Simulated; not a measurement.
What PBE and r²SCAN cost for MnHgO3

The system is a crystal of composition MnHgO3. A run at the r²SCAN level (5 atoms, 8×8×8 k mesh) took 15 s, on 1 thread of an Intel Xeon 6975P-C (Granite Rapids). Every run below took under a minute.

Starting cell: 5 atoms, space group Pm-3m, edges of 3.803 Å, angles of 90°, 11.00 Å³ per atom. Relaxation of cell and atoms, computed with an electronic-structure code. Further output: populations. Settings: plane waves to 420 eV with PAW; a 10×10×10 k mesh; spin-polarised. PBE took 49 s on 1 thread of an Arm Neoverse V2. Result: relaxed volume 11.01 Å³/atom, no gap, net moment 2.97 μB.

Cell: 5 atoms, space group Pm-3m, edges of 3.803 Å, angles of 90°, 11.00 Å³ per atom. Single point with forces, stress and populations, computed with an electronic-structure code. Settings: plane waves to 500 eV with PAW; an 8×8×8 k mesh; spin-polarised. r²SCAN took 15 s on 1 thread of an Intel Xeon 6975P-C (Granite Rapids). Result: no gap, pressure −6.2 GPa, net moment 3.11 μB.

The r²SCAN run was launched with:
    dft run input.yaml --threads 1 --pin off --max-ram 2560MiB --backend cpu --events-out ev --progress --plain --runs-dir out

Times are wall-clock times, each measured once on a host shared with other jobs, which makes it rough. The program was a development build of December 2026, and later builds may differ in speed. With spin, its times can include a search for a lower state. Some runs may not have reached the lowest state. Results belong to these settings; their convergence is not shown here.
